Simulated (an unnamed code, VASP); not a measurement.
# What PBE and revPBE0 cost for NiZn

The system is a crystal of composition NiZn. A run at the revPBE0-D3(BJ) level (2 atoms, 6×6×6 k mesh) needed 42 s in the unnamed code, on 1 thread of an AMD EPYC 9B45 (Zen 5).

Starting cell: 2 atoms, space group Pm-3m, edges of 2.908 Å, angles of 90°, 12.30 Å³ per atom. Relaxations of cell and atoms, run with VASP 6.6.1. Further output: populations. Settings: spin-polarised.
- PBE (plane waves to 520 eV with PAW (Ni, Zn); 15×15×15 mesh): relaxed volume 12.12 Å³/atom, no gap, net moment 0.00 μB
- r²SCAN (plane waves to 660 eV with PAW (Ni, Zn); 6×6×6 mesh): relaxed volume 11.63 Å³/atom, no gap, net moment 0.20 μB

Another cell: 2 atoms, space group Pm-3m, edges of 2.829 Å, angles of 90°, 11.32 Å³ per atom. Single points with forces and stress, computed with the unnamed code. Settings: plane waves to 420 eV with PAW.
- PBE (11×11×11 mesh; no spin polarisation): 1.5 s on 1 thread of an Arm Neoverse V1; no gap, pressure 11.3 GPa
- revPBE0-D3(BJ) (6×6×6 mesh; spin-polarised): 42 s on 1 thread of an AMD EPYC 9B45 (Zen 5); no gap, pressure −2.6 GPa, net moment 0.20 μB

No cost ratio is given, since the runs differ in hardware and settings.

The revPBE0-D3(BJ) run was launched with `dft run input.yaml --threads 1 --pin off --max-ram 2560MiB --backend cpu --events-out ev --progress --plain --runs-dir out`.

Times are wall-clock times, each measured once on a host shared with other jobs, which makes it rough. The unnamed code was a development build of December 2026, and later builds may differ in speed. With spin, its times can include a search for a lower state. Some runs may not have reached the lowest state. Results belong to these settings; their convergence is not shown here.
